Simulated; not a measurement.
# How long does CCSD(T) take for In2NH4O?

In2NH4O has 8 atoms, and is taken here as neutral and with spin multiplicity 2. A run at the CCSD(T)/def2-SVP level (100 basis functions) took 38 s, on 2 threads of an Intel Xeon Platinum 8488C (Sapphire Rapids). Every run below took under a minute.

Neighbour distances include: In–In 3.53 Å, In–O 2.18 to 2.22 Å, In–N 2.23 to 2.36 Å, In–H 1.78 Å. Single points, computed with an electronic-structure code. Settings: unrestricted; core potential. Hardware for each run: 2 threads of an Intel Xeon Platinum 8488C (Sapphire Rapids).
- PBE0 (def2-TZVPD, 225 functions; also forces): 16 s; energy −512.62363 hartree, dipole 1.42 D
- MP2 (def2-TZVPP, 218 functions; 10 frozen orbitals): 18 s; energy −511.20866 hartree, correlation energy −1.02177 hartree
- CCSD(T) (def2-SVP, 100 functions; 10 frozen orbitals): 38 s; energy −510.58830 hartree, correlation energy −0.57375 hartree

No ratio to PBE0/def2-TZVPD is drawn for MP2/def2-TZVPP or CCSD(T)/def2-SVP, since the runs differ in settings.

The CCSD(T)/def2-SVP run was launched with `dft run input.yaml --threads 2 --pin off --max-ram 4350MiB --events-out events.jsonl --progress --plain --runs-dir runs`.

Times are wall-clock times, each measured once on a host shared with other jobs, which makes it rough. The times of the program are those of a development build of December 2026. Unless noted, its times include a search for a lower state from other starts. Results belong to these settings; their convergence is not shown here.
